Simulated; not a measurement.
# Al16O24F: results and run times by method

The system is a supercell of composition Al16O24F with a charge of −1 per cell. A run at the HSE06 level (41 atoms, 1×1×1 shifted k mesh) took 29 s, on one NVIDIA H100 GPU and 2 threads of an AMD EPYC 7R13 (Zen 3), building on an earlier run. Every run below took under a minute.

Cell: 41 atoms, edges of 5.181, 10.361 and 10.361 Å, angles of 55.3°, 8.54 Å³ per atom. Single points with forces, computed with an electronic-structure code. Settings: a 1×1×1 shifted k mesh; no spin polarisation. Each run used one NVIDIA H100 GPU and 2 threads of an AMD EPYC 7R13 (Zen 3).
- LDA (plane waves to 420 eV with PAW (an earlier set)): 9.7 s; gap 6.05 eV, largest force 0.131 eV/Å
- PBE (plane waves to 550 eV with PAW (an earlier set)): 8.8 s; gap 6.11 eV, largest force 0.006 eV/Å
- r²SCAN (plane waves to 500 eV with PAW (an earlier set)): 13 s; gap 7.00 eV, largest force 0.109 eV/Å
- HSE06 (plane waves to 420 eV with PAW (an earlier set); started from an earlier run; also populations and analysis of states): 29 s; gap 8.15 eV, largest force 0.123 eV/Å

No ratio to PBE is drawn for r²SCAN or HSE06, since the runs differ in settings. From LDA to HSE06 the gap goes from 6.05 to 8.15 eV.

Each time is the wall time of a single run on a host shared with other jobs, which makes it rough. Other jobs may have used the GPU too. The program was a development build of December 2026, and later builds may differ in speed. Gaps lie between the cell's highest filled and lowest empty level on the k mesh. The 1×1×1 mesh is coarse, and a denser one would cost more. Results belong to these settings; their convergence is not shown here.
